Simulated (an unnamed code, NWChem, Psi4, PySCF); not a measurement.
The cost of calculations on BNH3F3

BNH3F3 (SMILES [NH3+][B-](F)(F)F) has 8 atoms, and is taken here as neutral and with spin multiplicity 1. A run at the CCSD(T)/cc-pVDZ level (85 basis functions) needed 31 s in the unnamed code, on 1 thread of an Arm Neoverse V1.

Neighbour distances: B–F 1.37 Å, B–N 1.67 Å, N–H 1.02 Å. Single points, run with the unnamed code. Settings: cc-pVDZ (85 functions). Each run used 1 thread of an Arm Neoverse V1.

Method   Energy (hartree)  Correlation energy (hartree)  HOMO–LUMO gap (eV)  Wall time  Notes
PBE      −380.76144        –                             7.03                6.0 s
revPBE   −381.02021        –                             7.02                6.0 s
r²SCAN   −380.99413        –                             8.52                14 s
HF       −379.43274        –                             18.51               2.4 s
B3LYP    −381.16207        –                             9.39                7.2 s
PBE0     −380.78171        –                             10.23               7.2 s
ωB97M-V  −381.05782        –                             14.40               65 s
B2PLYP   −380.86420        –                             –                   11 s       5 frozen orbitals
MP2      −380.26080        −0.82806                      –                   2.8 s      5 frozen orbitals
RPA@PBE  −380.61412        −1.22275                      –                   12 s       5 frozen orbitals
CCSD(T)  −380.29722        −0.86448                      –                   31 s       5 frozen orbitals

With matching settings and hardware, B2PLYP took about 1.9 times as long as PBE, MP2 about 0.46 times and RPA@PBE about 1.9 times. A ratio under one can come from fewer iterations or a quieter host. No ratio to PBE is drawn for CCSD(T), since the runs differ in settings. MP2 gives 96 % of the correlation energy of CCSD(T).

The geometry is the same as above. Single points, run with Psi4 1.11. Settings: cc-pVDZ (85 functions).

Method      Energy (hartree)  Correlation energy (hartree)  HOMO–LUMO gap (eV)  Dipole (D)  Notes
BLYP        −381.08831        –                             6.82                6.07        also forces
TPSS        −381.18883        –                             7.48                6.10        also forces
HF          −379.43274        –                             18.51               6.48
CAM-B3LYP   −381.05360        –                             12.54               6.26        also forces
DSD-PBEP86  −380.52178        –                             –                   –           5 frozen orbitals; density fitting for correlation
MP2         −380.26080        −0.82806                      –                   –           5 frozen orbitals
MP3         −380.27129        −0.83856                      –                   –           5 frozen orbitals
CCSD(T)     −380.29722        −0.86448                      –                   –           5 frozen orbitals

MP2 gives 96 % of the correlation energy of CCSD(T).

The geometry is the same as above. Single points, computed with NWChem 7.3.0. Settings: cc-pVDZ (85 functions).

Method   Energy (hartree)  Correlation energy (hartree)  HOMO–LUMO gap (eV)  Dipole (D)  Notes
PBE      −380.76144        –                             7.04                6.09        also forces
r²SCAN   −380.99413        –                             –                   –           also forces
HF       −379.43274        –                             18.51               6.48        also forces
B3LYP    −381.16207        –                             9.39                6.21        also forces
B2PLYP   −380.86420        –                             –                   –           5 frozen orbitals
MP2      −380.26080        −0.82806                      –                   –           5 frozen orbitals; also forces
CCSD(T)  −380.29722        −0.86448                      –                   –           5 frozen orbitals

MP2 gives 96 % of the correlation energy of CCSD(T).

The geometry is the same as above. Single points, computed with PySCF 2.14.0. Settings: cc-pVDZ (85 functions).

Method   Energy (hartree)  Correlation energy (hartree)  HOMO–LUMO gap (eV)  Dipole (D)  Notes
PBE      −380.76144        –                             7.04                6.09
r²SCAN   −380.99413        –                             8.52                6.21
HF       −379.43272        –                             18.51               6.48        density fitting with cc-pvqz-jkfit
PBE0     −380.78171        –                             10.23               6.25
B2PLYP   −380.86420        –                             –                   –           5 frozen orbitals
CCSD(T)  −380.29722        −0.86448                      –                   –           5 frozen orbitals

The CCSD(T) (unnamed code) run was launched with:
    dft run run.yaml --threads 1 --pin off --max-ram 3480MiB --events-out events.jsonl --progress --plain --runs-dir runs

Each time is the wall time of a single run on a host shared with other jobs, which makes it rough. The unnamed code was a development build of December 2026, and later builds may differ in speed. Unless noted, its times include a search for a lower state from other starts. Results belong to these settings; their convergence is not shown here.
